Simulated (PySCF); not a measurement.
# What B97-D and B3LYP cost for C4H9BrSi

C4H9BrSi (SMILES Br[SiH]1CCCC1) has 15 atoms, and is taken here as neutral and with spin multiplicity 1. An NMR calculation at the B3LYP/def2-SVPD level (217 basis functions) took 30 s in PySCF, on 1 thread of an Arm Neoverse V2. Every run below took under a minute.

Neighbour distances include: Si–Br 2.23 Å, Si–C 1.90 Å, C–C 1.53 Å, Si–H 1.46 Å. NMR calculations, run with PySCF 2.14.0 (with in-house routines). Settings: density fitting. Each run used 1 thread of an Arm Neoverse V2.

| Method | Basis | Mean C shielding (ppm) | Mean H shielding (ppm) | HOMO–LUMO gap (eV) | Wall time | Notes |
| --- | --- | --- | --- | --- | --- | --- |
| B97-D | 6-311G** (196 functions) | 158.4 | 30.24 | 6.03 | 32 s |  |
| B3LYP | def2-SVPD (217 functions) | 166.4 | 30.04 | 7.44 | 30 s | also field gradients |
| PBE0 | pcSseg-1 (178 functions) | 161.5 | 29.83 | 8.17 | 23 s | also field gradients |

No ratio to B97-D/6-311G** is drawn for B3LYP/def2-SVPD or PBE0/pcSseg-1, since the runs differ in settings.

Each time is the wall time of a single run on a host shared with other jobs, which makes it rough. Results belong to these settings; their convergence is not shown here.
